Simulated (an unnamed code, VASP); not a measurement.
# MoPO5: results and run times by method

The system is a crystal of composition MoPO5. A relaxation at fixed volume at the r²SCAN-D3(BJ) level (14 atoms, 4×4×6 k mesh) needed 3.6 min in the unnamed code, on 8 threads of an AMD EPYC 7571.

Starting cell: 14 atoms, space group P4/n, edges of 6.204, 6.204 and 4.316 Å, angles of 90°, 11.87 Å³ per atom. Relaxation at fixed volume, computed with the unnamed code. Further output: populations. Settings: plane waves to 500 eV with PAW; a 4×4×6 k mesh; spin-polarised. r²SCAN-D3(BJ) took 3.6 min on 8 threads of an AMD EPYC 7571. Result: gap 1.35 eV, net moment 2.00 μB.

Another cell: 14 atoms, space group P4/n, edges of 6.204, 6.204 and 4.341 Å, angles of 90°, 11.93 Å³ per atom. Single point with forces, stress, populations and fields on a grid, run with VASP 6.6.1. Settings: plane waves to 600 eV with PAW (Mo_sv, O, P); a 4×4×4 k mesh; spin-polarised; PBE-D3(BJ)+U (U = 4.4 eV on Mo). Result: gap 2.48 eV, pressure 0.7 GPa, largest force 0.677 eV/Å, net moment 2.00 μB.

The forces show that the atoms are well away from equilibrium.

The r²SCAN-D3(BJ) run was launched with `dft run input.yaml --threads 8 --pin off --max-ram 22528MiB --backend cpu --events-out ev --progress --plain --runs-dir out`.

Each time is the wall time of a single run on a shared host, where other jobs can slow it. The times of the unnamed code are those of a development build of December 2026. With spin, its times can include a search for a lower state. Gaps are read on the k mesh, which can miss the band edges. The results hold for the settings shown, and need not be converged.
